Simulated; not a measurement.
# The cost of calculations on GeSi7

The system is a crystal of composition GeSi7. A run at the HSE06 level (8 atoms, 6×6×4 k mesh) needed 1.8 min, on 8 threads of an Intel Xeon 6975P-C (Granite Rapids). Every run below took under five minutes.

Cell: 8 atoms, space group Cm, edges of 3.861, 6.686 and 6.685 Å, angles of 99.6°, 90° and 106.8°, 20.34 Å³ per atom. Single points with forces and stress, computed with an electronic-structure code. Settings: no spin polarisation.

| Method | Basis | k mesh | Gap (eV) | Pressure (GPa) | Largest force (eV/Å) | Wall time | Hardware | Notes |
| --- | --- | --- | --- | --- | --- | --- | --- | --- |
| PBEsol | PAW (an earlier set), 420 eV | 6×6×4 | 0.52 | 0.0 | 0.004 | 6.6 s | 3 threads, Intel Xeon at 2.3 GHz |  |
| r²SCAN | PAW (an earlier set), 500 eV | 10×10×6 | 0.74 | 0.5 | 0.030 | 41 s | 4 threads, Arm Neoverse V2 |  |
| HSE06 | PAW (an earlier set), 420 eV | 6×6×4 | 1.18 | 0.4 | 0.005 | 1.8 min | 8 threads, Intel Xeon 6975P-C (Granite Rapids) | also bands on a path and fields on a grid |

No ratio to PBEsol is drawn for r²SCAN or HSE06, since the runs differ in hardware and settings. From PBEsol to HSE06 the gap goes from 0.52 to 1.18 eV.

Starting cell: 8 atoms, space group Cm, edges of 3.860, 6.686 and 6.686 Å, angles of 99.6°, 90° and 106.8°, 20.34 Å³ per atom. Relaxations of cell and atoms, run with an electronic-structure code. Settings: no spin polarisation.

| Method | Basis | k mesh | Relaxed volume (Å³/atom) | Gap (eV) | Wall time | Hardware | Notes |
| --- | --- | --- | --- | --- | --- | --- | --- |
| PBEsol | PAW (an earlier set), 420 eV | 10×10×6 | 20.34 | 0.45 | 1.7 min | 4 threads, AMD EPYC 7R43 (Zen 3) | also fields on a grid |
| r²SCAN | PAW (an earlier set), 500 eV | 8×8×4 | 20.44 | 0.78 | 48 s | 4 threads, Intel Xeon 6975P-C (Granite Rapids) |  |

No ratio is drawn from the two times, since the runs differ in hardware and settings.

The HSE06 run was launched with `dft run input.yaml --threads 8 --pin off --max-ram 22528MiB --backend cpu --events-out ev --progress --plain --runs-dir out`.

Times are wall-clock times, each measured once on a host shared with other jobs, which makes it rough. The program was a development build of December 2026, and later builds may differ in speed. Gaps are read on the k mesh, which can miss the band edges. Results belong to these settings; their convergence is not shown here.
